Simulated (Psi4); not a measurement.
# C2H3FO: results and run times by method

C2H3FO has 7 atoms, and is taken here with a charge of +1 and with spin multiplicity 2. A run at the MP3/6-311+G** level (106 basis functions) needed 14 s in Psi4, on 1 thread of an Intel Xeon Platinum 8375C (Ice Lake). Every run below took under a minute.

Neighbour distances: C–F 1.35 Å, C–O 1.31 to 1.45 Å, C–H 1.09 Å. Single points, run with Psi4 1.11. Settings: unrestricted.
- HF (3-21G, 42 functions): 1.1 s on 1 thread of an AMD EPYC 9R45 (Zen 5); energy −249.96809 hartree
- B3LYP (6-31G*, 66 functions; Cartesian functions): 16 s on 1 thread of an AMD EPYC 9R45 (Zen 5); energy −252.61942 hartree
- HSE06 (6-311+G**, 106 functions): 44 s on 1 thread of an AMD EPYC 9R45 (Zen 5); energy −252.43872 hartree
- DSD-PBEP86 (6-311+G**, 106 functions; 4 frozen orbitals): 38 s on 1 thread of an Intel Xeon Platinum 8375C (Ice Lake); energy −252.24269 hartree
- MP3 (6-311+G**, 106 functions; 4 frozen orbitals): 14 s on 1 thread of an Intel Xeon Platinum 8375C (Ice Lake); energy −252.07254 hartree, correlation energy −0.65808 hartree

With matching settings and hardware, MP3/6-311+G** took about 0.37 times as long as DSD-PBEP86/6-311+G**. A ratio under one can come from fewer iterations or a quieter host.

The MP3/6-311+G** run was launched with `psi4 --qcschema c2h3fo.json -n 1 --memory 1600MB`.

Each time is the wall time of a single run on a host shared with other jobs, which makes it rough. Results belong to these settings; their convergence is not shown here.
